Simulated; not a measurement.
# C3H2FSn: results and run times by method

C3H2FSn (SMILES [F][Sn]=[C]1C=C1) has 7 atoms, and is taken here as neutral and with spin multiplicity 2. A run at the PBE0/def2-TZVPD level (225 basis functions) took 17 s, on 1 thread of an Arm Neoverse V1. Every run below took under a minute.

Neighbour distances: Sn–F 2.07 Å, Sn–C 2.17 Å, C–C 1.32 to 1.46 Å, C–H 1.06 Å. Single points, run with an electronic-structure code. Settings: unrestricted. Each run used 2 threads of an Intel Xeon 6975P-C (Granite Rapids).
- r²SCAN-D4 (def2-SVP, 92 functions; no search from other starts; core potential): 1.6 s; energy −429.36173 hartree
- HF (STO-3G, 49 functions): 2.1 s; energy −6174.50610 hartree

No cost ratio is given, since the runs differ in settings. ⟨S²⟩ of the unrestricted determinant reaches 0.92, against 0.75 for a pure spin state.

Another geometry was used too. Neighbour distances: Sn–F 1.97 Å, Sn–C 2.41 Å, C–C 1.36 to 1.40 Å, C–H 1.10 Å. Single point, run with an electronic-structure code. Settings: def2-TZVPD (225 functions); unrestricted; no search from other starts; core potential. PBE0 took 17 s on 1 thread of an Arm Neoverse V1. Result: energy −429.40530 hartree.

The PBE0/def2-TZVPD run was launched with `dft run input.yaml --threads 1 --pin off --max-ram 2610MiB --events-out events.jsonl --progress --plain --runs-dir runs`.

Each time is the wall time of a single run on a shared host, where other jobs can slow it. The times of the program are those of a development build of December 2026. Unless noted, its times include a search for a lower state from other starts. The results hold for the settings shown, and need not be converged.
